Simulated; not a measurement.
# C2HNaP2 at 2 levels of theory: results, times and hardware

C2HNaP2 (SMILES [Na][C]#CP=P) has 6 atoms, and is taken here as neutral and with spin multiplicity 1. A run at the r²SCAN-D4/def2-SVP level (84 basis functions) finished in 4.5 s, on 1 thread of an Intel Xeon at 2.5 GHz (Skylake/Cascade Lake).

Neighbour distances include: P–P 2.04 Å, C–P 1.75 Å, Na–C 2.17 Å, C–C 1.22 Å. Single points, computed with an electronic-structure code. Each one ran with 1 thread of an Intel Xeon at 2.5 GHz (Skylake/Cascade Lake).

| Method | Basis | Energy (hartree) | Wall time | Notes |
| --- | --- | --- | --- | --- |
| r²SCAN-D4 | def2-SVP (84 functions) | −921.27176 | 4.5 s | no search from other starts |
| HF | STO-3G (38 functions) | −908.93254 | 0.71 s |  |

No ratio is drawn from the two times, since the runs differ in settings.

The r²SCAN-D4/def2-SVP run was launched with `dft run input.yaml --threads 1 --pin off --max-ram 2610MiB --events-out events.jsonl --progress --plain --runs-dir runs`.

Times are wall-clock times, each measured once on a shared host, where other jobs can slow it. The program was a development build of December 2026, and later builds may differ in speed. Unless noted, its times include a search for a lower state from other starts. Results belong to these settings; their convergence is not shown here.
